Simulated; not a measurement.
Timings for C4H10Ge: LDA, CCSD(T) and more

C4H10Ge (SMILES C[CH2][Ge][CH2]C) has 15 atoms, and is taken here as neutral and with spin multiplicity 1. A run at the CCSD(T)/def2-TZVPP level (312 basis functions) finished in 25 s, on one NVIDIA H100 GPU and 2 threads of an AMD EPYC 7R13 (Zen 3). Every run below took under a minute.

Neighbour distances: Ge–C 2.00 to 2.01 Å, C–C 1.52 to 1.53 Å, C–H 1.09 to 1.10 Å. Single points, run with an electronic-structure code. Each one ran with one NVIDIA H100 GPU and 2 threads of an AMD EPYC 7R13 (Zen 3).

Method      Basis                       Energy (hartree)  Correlation energy (hartree)  HOMO–LUMO gap (eV)  Dipole (D)  Wall time  Notes
LDA         def2-TZVPP (312 functions)  −2230.78876       –                             1.78                –           9.6 s
BLYP-D4     def2-TZVPP (312 functions)  −2235.45566       –                             1.86                –           15 s
B97M-V      def2-TZVPP (312 functions)  −2235.08343       –                             2.26                –           20 s
r²SCAN-D4   def2-TZVPP (312 functions)  −2235.35843       –                             2.22                1.10        22 s       also forces
HSE06-D4    def2-TZVPP (312 functions)  −2235.00781       –                             2.98                –           22 s
PBE0-D4     def2-TZVPP (312 functions)  −2235.01835       –                             3.74                –           20 s
r²SCAN0-D4  def2-TZVPP (312 functions)  −2235.32838       –                             3.94                –           19 s
PBE-QIDH    def2-TZVPP (312 functions)  −2234.65743       –                             –                   –           18 s       13 frozen orbitals
MP2         def2-QZVPP (617 functions)  −2233.98468       −1.25690                      –                   –           22 s       13 frozen orbitals
RPA@PBE     def2-TZVPP (312 functions)  −2234.19433       −1.57815                      –                   –           15 s       13 frozen orbitals
CCSD(T)     def2-TZVPP (312 functions)  −2233.71836       −1.03984                      –                   –           25 s       13 frozen orbitals

No ratio to LDA/def2-TZVPP is drawn for the higher levels, because of different settings or a GPU on a shared host. A busy host probably lengthened these runs.

The CCSD(T)/def2-TZVPP run was launched with:
    dft run in.yaml --threads 2 --pin off --events-out ev --progress --plain --max-ram 32768MiB --backend cuda --devices 0, --max-vram 18GiB

Each time is the wall time of a single run on a shared host, where other jobs can slow it. Other jobs may have used the GPU too. The times of the program are those of a development build of December 2026. Unless noted, its times include a search for a lower state from other starts. Results belong to these settings; their convergence is not shown here.
